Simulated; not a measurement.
# Timings for NiB6: PBE, CCSD(T) and more

NiB6 has 7 atoms, and is taken here as neutral and with spin multiplicity 1. A run at the CCSD(T)/def2-TZVP level (231 basis functions) took 7.3 min, on 4 threads of an Arm Neoverse N1, building on an earlier run. Every run below took under ten minutes.

Neighbour distances: Ni–B 2.01 to 2.07 Å, B–B 1.57 to 1.98 Å. Single points, computed with an electronic-structure code. Settings: no search from other starts. Hardware for each run: 4 threads of an Arm Neoverse N1.

| Method | Basis | Energy (hartree) | Correlation energy (hartree) | HOMO–LUMO gap (eV) | Wall time | Notes |
| --- | --- | --- | --- | --- | --- | --- |
| PBE-D4 | def2-TZVP (231 functions) | −1656.83164 | – | 1.60 | 4.7 s | started from an earlier run |
| r²SCAN-D4 | def2-TZVP (231 functions) | −1657.16655 | – | 1.89 | 11 s | started from an earlier run |
| HF | 6-31G (81 functions) | −1654.15795 | – | 7.72 | 1.3 s |  |
| B3LYP-D4 | 6-31G (81 functions) | −1656.95340 | – | 3.32 | 2.7 s |  |
| BHLYP-D4 | def2-TZVP (231 functions) | −1657.02940 | – | 5.28 | 8.5 s | started from an earlier run |
| PBE0-D4 | def2-TZVP (231 functions) | −1656.79433 | – | 3.57 | 9.5 s | started from an earlier run |
| RPA@PBE | def2-TZVP (231 functions) | −1656.35092 | −1.95027 | – | 11 s | 11 frozen orbitals; started from an earlier run |
| CCSD(T) | def2-TZVP (231 functions) | −1655.91266 | −1.39601 | – | 7.3 min | 11 frozen orbitals; started from an earlier run |

At the same numerical settings on the same kind of machine, B3LYP-D4/6-31G took about 2.2 times as long as HF/6-31G. No ratio to HF/6-31G is drawn for the other higher levels, since the runs differ in settings. The T1 diagnostic reaches 0.074, so coupled cluster is less dependable here than usual.

The CCSD(T)/def2-TZVP run was launched with `dft run in.yaml --threads 4 --pin off --events-out ev --progress --plain --max-ram 8704MiB`.

Each time is the wall time of a single run on a host shared with other jobs, which makes it rough. The times of the program are those of a development build of December 2026. The results hold for the settings shown, and need not be converged.
